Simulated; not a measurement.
# C4H6Na: results and run times by method

C4H6Na has 11 atoms, and is taken here as neutral and with spin multiplicity 2. A run at the r²SCAN-D4/def2-SVP level (101 basis functions) needed 4.8 s, on 2 threads of an Arm Neoverse V1. Every run below took under ten seconds.

Neighbour distances: Na–C 2.23 to 2.88 Å, C–C 1.37 to 1.50 Å, Na–H 2.27 Å, C–H 1.07 to 1.10 Å. Single points, run with an electronic-structure code. Settings: unrestricted. Each one ran with 2 threads of an Arm Neoverse V1.
- r²SCAN-D4 (def2-SVP, 101 functions; no search from other starts): 4.8 s; energy −317.93109 hartree
- HF (STO-3G, 35 functions): 0.18 s; energy −312.85740 hartree

No ratio is drawn from the two times, since the runs differ in settings. ⟨S²⟩ of the unrestricted determinant reaches 0.98, against 0.75 for a pure spin state.

The r²SCAN-D4/def2-SVP run was launched with `dft run input.yaml --threads 2 --pin off --max-ram 4350MiB --events-out events.jsonl --progress --plain --runs-dir runs`.

Each time is the wall time of a single run on a shared host, where other jobs can slow it. The times of the program are those of a development build of December 2026. Unless noted, its times include a search for a lower state from other starts. Results belong to these settings; their convergence is not shown here.
